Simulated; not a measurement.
Timings for Ga31SnSb32: PBEsol and HSE06

The system is a supercell of composition Ga31SnSb32. A run at the HSE06 level (64 atoms, 1×1×1 shifted k mesh) took 3.4 min, on one NVIDIA GB300 GPU and 8 threads of an Arm Neoverse V2. Every run below took under five minutes.

Cell: 64 atoms, edges of 12.227 Å, angles of 90°, 28.56 Å³ per atom. Single point with forces, populations and analysis of states, computed with an electronic-structure code. Settings: plane waves to 420 eV with PAW; a 1×1×1 shifted k mesh; spin-polarised; symmetry off. HSE06 took 3.4 min on one NVIDIA GB300 GPU and 8 threads of an Arm Neoverse V2. Result: largest force 0.094 eV/Å.

At one k point in this cell, the results of HSE06 may be off.

Starting cell: 64 atoms, edges of 12.227 Å, angles of 90°, 28.56 Å³ per atom. Its atoms' positions may differ from those above. Relaxation of the atoms, computed with an electronic-structure code. Further output: populations. Settings: plane waves to 420 eV with PAW; a 1×1×1 shifted k mesh; spin-polarised; symmetry off. PBEsol took 16 s on one NVIDIA GB300 GPU and 8 threads of an Arm Neoverse V2. Result: gap 0.03 eV, net moment 0.58 μB.

The HSE06 run was launched with:
    dft run in.yaml --threads 8 --pin off --max-ram 118750MiB --runs-dir r --events-out ev --progress --plain --backend cuda --devices 0,

Each time is the wall time of a single run on a shared host, where other jobs can slow it. Other jobs may have used the GPU too. The times of the program are those of a development build of December 2026. With spin, its times can include a search for a lower state. Gaps lie between the cell's highest filled and lowest empty level on the k mesh. The results hold for the settings shown, and need not be converged.
